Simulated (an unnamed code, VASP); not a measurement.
# ZnGeN2: results and run times by method

The system is a crystal of composition ZnGeN2. A run at the HSE06 level (4 atoms, 4×4×4 k mesh) took 69 s in the unnamed code, on one NVIDIA H100 GPU and 2 threads of an AMD EPYC 7R13 (Zen 3).

Cell: 4 atoms, space group P-4m2, edges of 3.111, 3.111 and 4.659 Å, angles of 90°, 11.27 Å³ per atom. Single points with forces and stress, computed with the unnamed code. Settings: no spin polarisation.

| Method | Basis | k mesh | Gap (eV) | Pressure (GPa) | Largest force (eV/Å) | Wall time | Hardware | Notes |
| --- | --- | --- | --- | --- | --- | --- | --- | --- |
| PBE | PAW, 420 eV | 6×6×4 | 1.16 | 6.2 | 0.180 | 1.4 s | 4 threads, Arm Neoverse V1 | also fields on a grid |
| r²SCAN | PAW, 500 eV | 8×8×6 | 1.53 | 0.0 | 0.000 | 9.6 s | 2 threads, Arm Neoverse V1 | also bands on a path |
| HSE06 | PAW, 420 eV | 4×4×4 | 2.52 | 0.0 | 0.218 | 69 s | 1 × NVIDIA H100 + 2 threads, AMD EPYC 7R13 (Zen 3) | also bands on a path |
| HSE06 | PAW, 420 eV | 6×6×4 | 2.50 | 0.1 | 0.187 | 83 s | 2 threads, Arm Neoverse V1 | also bands on a path |
| PBE0 | PAW, 420 eV | 6×6×4 | 3.20 | −0.1 | 0.189 | 76 s | 2 threads, Arm Neoverse V1 | also bands on a path |

No ratio to PBE is drawn for the higher levels, since the runs differ in hardware and settings. From PBE to HSE06 (CPU) the gap goes from 1.16 to 2.50 eV.

The cell is the same as above. Single points with forces and stress, computed with VASP 6.6.1. Settings: no spin polarisation.

| Method | Basis | k mesh | Gap (eV) | Pressure (GPa) | Largest force (eV/Å) | Hardware | Notes |
| --- | --- | --- | --- | --- | --- | --- | --- |
| PBE | PAW (Ge_d, N, Zn), 600 eV | 8×8×6 | 1.17 | 6.1 | 0.110 | 1 MPI rank, Intel Xeon 6975P-C (Granite Rapids) |  |
| r²SCAN | PAW (Ge_d, N, Zn), 660 eV | 8×8×6 | 1.53 | 0.7 | 0.013 | 1 MPI rank, Intel Xeon 6975P-C (Granite Rapids) | also fields on a grid |
| HSE06 | PAW (Ge_d, N, Zn), 520 eV | 4×4×4 | 2.53 | 0.1 | 0.307 | 1 MPI rank, Intel Xeon Platinum 8559C (Emerald Rapids) |  |

The starting cell is the same as above. Relaxation of cell and atoms, run with the unnamed code. Settings: plane waves to 420 eV with PAW; a 6×6×4 k mesh; no spin polarisation. HSE06 took 2.1 min on 2 threads of an Arm Neoverse V1. Result: relaxed volume 11.29 Å³/atom, gap 2.51 eV.

Starting cell: 4 atoms, space group P-4m2, edges of 3.148, 3.148 and 4.704 Å, angles of 90°, 11.66 Å³ per atom. Relaxations of cell and atoms, run with the unnamed code. Settings: an 8×8×6 k mesh; no spin polarisation. Each one ran with 2 threads of an Arm Neoverse V1.

| Method | Basis | Relaxed volume (Å³/atom) | Gap (eV) | Wall time |
| --- | --- | --- | --- | --- |
| PBEsol | PAW, 420 eV | 11.25 | 1.10 | 20 s |
| r²SCAN | PAW, 500 eV | 11.27 | 1.53 | 33 s |

No cost ratio is given, since the runs differ in settings.

The r²SCAN (unnamed code, relaxation) run was launched with `dft run input.yaml --threads 2 --pin off --max-ram 2211MiB --backend cpu --events-out ev --progress --plain --runs-dir out`.

Times are wall-clock times, each measured once on a host shared with other jobs, which makes it rough. Other jobs may have used the GPU too. The times of the unnamed code are those of a development build of December 2026. Gaps are read on the k mesh, which can miss the band edges. The results hold for the settings shown, and need not be converged.
